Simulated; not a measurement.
# C2H8OSi2 at 2 levels of theory: results, times and hardware

C2H8OSi2 (SMILES OC([SiH3])=C[SiH3]) has 13 atoms, and is taken here as neutral and with spin multiplicity 3, which need not be its ground state. A run at the ωB97M-V/cc-pVDZ level (118 basis functions) took 5.5 s, on 4 threads of an Intel Xeon 6975P-C (Granite Rapids). Every run below took under a minute.

Neighbour distances include: Si–C 1.86 to 1.88 Å, C–O 1.36 Å, C–C 1.34 Å, Si–H 1.48 to 1.49 Å. Single points, run with an electronic-structure code. Hardware for each run: 4 threads of an Intel Xeon 6975P-C (Granite Rapids).

| Method | Basis | Energy (hartree) | Dipole (D) | Wall time | Notes |
| --- | --- | --- | --- | --- | --- |
| revPBE | aug-pcseg-2 (422 functions) | −734.98649 | – | 14 s | unrestricted |
| ωB97M-V | cc-pVDZ (118 functions) | −734.92430 | 2.28 | 5.5 s | restricted open-shell; also forces |

No ratio is drawn from the two times, since the runs differ in settings.

The ωB97M-V/cc-pVDZ run was launched with `dft run in.yaml --threads 4 --pin off --events-out ev --progress --plain --max-ram 10444MiB`.

Each time is the wall time of a single run on a host shared with other jobs, which makes it rough. The times of the program are those of a development build of December 2026. Unless noted, its times include a search for a lower state from other starts. Results belong to these settings; their convergence is not shown here.
